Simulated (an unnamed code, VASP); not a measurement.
# The cost of calculations on B16P15

The system is a supercell of composition B16P15 with a charge of −1 per cell. A run at the r²SCANh level (31 atoms, 1×1×1 shifted k mesh) finished in 39 min in VASP, with 1 MPI rank on an Intel Xeon Platinum 8259CL (Cascade Lake).

Cell: 31 atoms, edges of 7.878 Å, angles of 109.5°, 12.14 Å³ per atom. Single points with forces, computed with the unnamed code. Settings: a 1×1×1 shifted k mesh; spin-polarised; total moment held. Each one ran with 8 threads of an Intel Xeon 6975P-C (Granite Rapids).
- LDA (plane waves to 420 eV with PAW (an earlier set)): gap 0.04 eV, largest force 0.226 eV/Å, net moment 2.00 μB
- PBE (plane waves to 550 eV with PAW (an earlier set)): gap 0.24 eV, largest force 0.010 eV/Å, net moment 2.00 μB
- r²SCAN (plane waves to 500 eV with PAW (an earlier set)): gap 0.71 eV, largest force 0.087 eV/Å, net moment 2.00 μB

No ratio to PBE is drawn for r²SCAN, since the runs differ in settings.

Cell: 31 atoms, edges of 7.878 Å, angles of 109.5°, 12.14 Å³ per atom. Its atoms' positions may differ from those above. Single points with forces and stress, run with VASP 6.6.1. Settings: a 1×1×1 shifted k mesh; no spin polarisation. Each run used 1 MPI rank on an Intel Xeon Platinum 8259CL (Cascade Lake).
- PBE (plane waves to 420 eV with PAW (B, P)): 83 s; no gap, largest force 1.226 eV/Å
- r²SCANh (plane waves to 460 eV with PAW (B, P); PRECFOCK = Fast): 39 min; largest force 1.360 eV/Å

No cost ratio is given, since the runs differ in settings. The forces show that the atoms are well away from equilibrium. The time of r²SCANh includes a first step with PBE, which took 97 s.

Each step of the r²SCANh run was launched with `mpirun -np 1 vasp_std > vasp.out`.

Times are wall-clock times, each measured once on a shared host, where other jobs can slow it. The unnamed code was a development build of December 2026. Gaps lie between the cell's highest filled and lowest empty level on the k mesh. The 1×1×1 mesh is coarse, and a denser one would cost more. The results hold for the settings shown, and need not be converged.
